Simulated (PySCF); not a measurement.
# How long does B3LYP take for C3H9N3Si?

C3H9N3Si (SMILES N#CCC[SiH](N)N) has 16 atoms, and is taken here as neutral and with spin multiplicity 1. A TDDFT calculation at the B3LYP/def2-SVPD level (216 basis functions) finished in 85 s in PySCF, on 1 thread of an Arm Neoverse N1. Every run below took under five minutes.

Neighbour distances include: Si–N 1.73 Å, Si–C 1.90 Å, C–N 1.14 Å, C–C 1.44 to 1.53 Å. TDDFT calculation with polarisability and fields on a grid, computed with PySCF 2.14.0 (with in-house routines). Settings: def2-SVPD (216 functions); density fitting. B3LYP (8 singlets and 3 triplets) took 85 s on 1 thread of an Arm Neoverse N1. Result: lowest singlet excitation 6.24 eV, HOMO–LUMO gap 7.23 eV.

The geometry is the same as above. NMR calculation with field gradients, computed with PySCF 2.14.0 (with in-house routines). Settings: pcSseg-1 (171 functions); density fitting. PBE0 took 44 s on 1 thread of an Arm Neoverse N1. Result: mean C shielding 136.4 ppm, mean H shielding 30.19 ppm, HOMO–LUMO gap 8.25 eV.

Each time is the wall time of a single run on a host shared with other jobs, which makes it rough. Results belong to these settings; their convergence is not shown here.
